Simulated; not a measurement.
# CH3AlClNS: results and run times by method

CH3AlClNS (SMILES N=[CH][Al]([SH])[Cl]) has 8 atoms, and is taken here as neutral and with spin multiplicity 1. A run at the CCSD(T)/def2-TZVPP level (230 basis functions) needed 48 s, on 2 threads of an AMD EPYC 9R45 (Zen 5).

Neighbour distances include: Al–Cl 2.09 Å, Al–S 2.17 Å, Al–C 1.97 Å, C–N 1.27 Å. Single points, computed with an electronic-structure code. Each run used 2 threads of an AMD EPYC 9R45 (Zen 5).

| Method | Basis | Energy (hartree) | Correlation energy (hartree) | HOMO–LUMO gap (eV) | Dipole (D) | Wall time | Notes |
| --- | --- | --- | --- | --- | --- | --- | --- |
| LDA | def2-TZVPP (230 functions) | −1190.92868 | – | 2.81 | – | 0.90 s |  |
| BLYP-D4 | def2-TZVPP (230 functions) | −1195.63581 | – | 3.00 | – | 1.4 s |  |
| B97M-V | def2-TZVPP (230 functions) | −1195.36482 | – | 3.54 | – | 4.9 s |  |
| r²SCAN-D4 | def2-TZVPP (230 functions) | −1195.51536 | – | 3.35 | 1.26 | 2.8 s | also forces |
| HF | 6-31G* (88 functions) | −1193.05401 | – | – | – | 1.7 s | unrestricted |
| CAM-B3LYP-D4 | def2-TZVPP (230 functions) | −1195.63914 | – | 7.68 | – | 2.5 s |  |
| HSE06-D4 | def2-TZVPP (230 functions) | −1195.11397 | – | 4.44 | – | 2.2 s |  |
| PBE0-D4 | def2-TZVPP (230 functions) | −1195.14014 | – | 5.22 | – | 2.0 s |  |
| PBE-QIDH | def2-TZVPP (230 functions) | −1194.86131 | – | – | – | 3.7 s | 17 frozen orbitals |
| MP2 | def2-QZVPP (414 functions) | −1194.07631 | −0.85781 | – | – | 13 s | 17 frozen orbitals |
| RPA@PBE | def2-TZVPP (230 functions) | −1194.43179 | −1.30747 | – | – | 3.0 s | 17 frozen orbitals |
| CCSD(T) | def2-TZVPP (230 functions) | −1194.06343 | −0.87974 | – | – | 48 s | 17 frozen orbitals |

On like hardware and at like settings, PBE-QIDH/def2-TZVPP took about 2.7 times as long as BLYP-D4/def2-TZVPP, RPA@PBE/def2-TZVPP about 2.2 times and CCSD(T)/def2-TZVPP about 35 times. No ratio to BLYP-D4/def2-TZVPP is drawn for r²SCAN-D4/def2-TZVPP or MP2/def2-QZVPP, since the runs differ in settings.

The CCSD(T)/def2-TZVPP run was launched with `dft run in.yaml --threads 2 --pin off --events-out ev --progress --plain --max-ram 4352MiB`.

Times are wall-clock times, each measured once on a shared host, where other jobs can slow it. The program was a development build of December 2026, and later builds may differ in speed. Unless noted, its times include a search for a lower state from other starts. The results hold for the settings shown, and need not be converged.
